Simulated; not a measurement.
# The cost of calculations on CHClSi2

CHClSi2 (SMILES C#[Si][Si]Cl) has 5 atoms, and is taken here as neutral and with spin multiplicity 3, which need not be its ground state. A run at the r²SCAN-D4/def2-SVP level (73 basis functions) finished in 9.9 s, on 1 thread of an Arm Neoverse V1. Every run below took under a minute.

Neighbour distances: Si–Cl 2.14 Å, Si–Si 2.22 Å, Si–C 1.73 Å, C–H 1.08 Å. Single points, computed with an electronic-structure code. Settings: unrestricted. Hardware for each run: 1 thread of an Arm Neoverse V1.
- r²SCAN-D4 (def2-SVP, 73 functions; no search from other starts): 9.9 s; energy −1077.25807 hartree
- HF (STO-3G, 33 functions): 2.1 s; energy −1063.58341 hartree

No cost ratio is given, since the runs differ in settings. ⟨S²⟩ of the unrestricted determinant reaches 2.59, against 2.00 for a pure spin state.

The r²SCAN-D4/def2-SVP run was launched with `dft run input.yaml --threads 1 --pin off --max-ram 2610MiB --events-out events.jsonl --progress --plain --runs-dir runs`.

Times are wall-clock times, each measured once on a shared host, where other jobs can slow it. The times of the program are those of a development build of December 2026. Unless noted, its times include a search for a lower state from other starts. Results belong to these settings; their convergence is not shown here.
